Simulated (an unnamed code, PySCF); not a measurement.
# C2H8InN: results and run times by method

C2H8InN (SMILES C[NH][InH][CH3]) has 12 atoms, and is taken here as neutral and with spin multiplicity 1. A run at the CCSD(T)/def2-TZVPP level (255 basis functions) needed 3.8 min in the unnamed code, on 4 threads of an Intel Xeon Platinum 8375C (Ice Lake).

Neighbour distances include: In–N 2.02 Å, In–C 2.14 Å, C–N 1.44 Å, In–H 1.72 Å. Single points, run with the unnamed code. Settings: core potential. Each run used 4 threads of an Intel Xeon Platinum 8375C (Ice Lake).

| Method | Basis | Energy (hartree) | Correlation energy (hartree) | HOMO–LUMO gap (eV) | Dipole (D) | Wall time | Notes |
| --- | --- | --- | --- | --- | --- | --- | --- |
| LDA | def2-TZVPP (255 functions) | −324.39809 | – | 3.43 | – | 2.4 s |  |
| BLYP-D4 | def2-TZVPP (255 functions) | −325.84851 | – | 3.42 | – | 3.0 s |  |
| B97M-V | def2-TZVPP (255 functions) | −325.94222 | – | 3.75 | – | 8.5 s |  |
| r²SCAN-D4 | def2-TZVPP (255 functions) | −325.93658 | – | 3.94 | 0.80 | 6.0 s | also forces |
| HSE06-D4 | def2-TZVPP (255 functions) | −325.77704 | – | 4.60 | – | 3.8 s |  |
| PBE0-D4 | def2-TZVPP (255 functions) | −325.78719 | – | 5.36 | – | 3.4 s |  |
| r²SCAN0-D4 | def2-TZVPP (255 functions) | −325.88842 | – | 5.68 | – | 6.0 s |  |
| PBE-QIDH | def2-TZVPP (255 functions) | −325.55966 | – | – | – | 10 s | 7 frozen orbitals |
| MP2 | def2-QZVPP (493 functions) | −325.18810 | −1.09868 | – | – | 36 s | 7 frozen orbitals |
| RPA@PBE | def2-TZVPP (255 functions) | −325.41837 | −1.39127 | – | – | 13 s | 7 frozen orbitals |
| CCSD(T) | def2-TZVPP (255 functions) | −325.01758 | −0.93664 | – | – | 3.8 min | 7 frozen orbitals |

With matching settings and hardware, PBE-QIDH/def2-TZVPP took about 4.1 times as long as LDA/def2-TZVPP, RPA@PBE/def2-TZVPP about 5.2 times and CCSD(T)/def2-TZVPP about 93 times. No ratio to LDA/def2-TZVPP is drawn for r²SCAN-D4/def2-TZVPP or MP2/def2-QZVPP, since the runs differ in settings.

Neighbour distances include: In–N 2.02 Å, In–C 2.14 Å, C–N 1.44 Å, In–H 1.72 Å. Single points with forces, run with PySCF 2.14.0. Settings: def2-SVP (108 functions); core potential. Hardware for each run: 1 thread of an Intel Xeon at 2.5 GHz (Skylake/Cascade Lake).

| Method | Energy (hartree) | HOMO–LUMO gap (eV) | Dipole (D) |
| --- | --- | --- | --- |
| PBE | −325.59199 | 3.49 | 0.94 |
| HF | −323.91790 | 10.97 | 0.85 |
| PBE0 | −325.61575 | 5.39 | 0.82 |

The CCSD(T)/def2-TZVPP run was launched with `dft run in.yaml --threads 4 --pin off --events-out ev --progress --plain --max-ram 10444MiB`.

Times are wall-clock times, each measured once on a host shared with other jobs, which makes it rough. The unnamed code was a development build of December 2026, and later builds may differ in speed. Unless noted, its times include a search for a lower state from other starts. Results belong to these settings; their convergence is not shown here.
